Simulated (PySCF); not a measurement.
# Timings for C4H7Cl2N: HCTH407 and PBE0

C4H7Cl2N (SMILES [H]N=C(C)CC(Cl)Cl) has 14 atoms, and is taken here as neutral and with spin multiplicity 1. A TDDFT calculation at the PBE0/def2-SVPD level (210 basis functions) took 53 s in PySCF, on 1 thread of an Arm Neoverse N1. Every run below took under a minute.

Neighbour distances include: C–Cl 1.78 to 1.79 Å, C–N 1.25 Å, C–C 1.49 to 1.53 Å, N–H 1.02 Å. TDDFT calculations with polarisability, run with PySCF 2.14.0 (with in-house routines). Settings: density fitting. Hardware for each run: 1 thread of an Arm Neoverse N1.

| Method | Basis | Lowest singlet excitation (eV) | HOMO–LUMO gap (eV) | Wall time | Notes |
| --- | --- | --- | --- | --- | --- |
| HCTH407 | STO-3G (50 functions) | 5.03 | 4.56 | 16 s | 3 singlets and 2 triplets |
| PBE0 | def2-SVPD (210 functions) | 5.13 | 6.90 | 53 s | 6 singlets and 2 triplets |

No ratio is drawn from the two times, since the runs differ in settings.

Times are wall-clock times, each measured once on a shared host, where other jobs can slow it. Results belong to these settings; their convergence is not shown here.
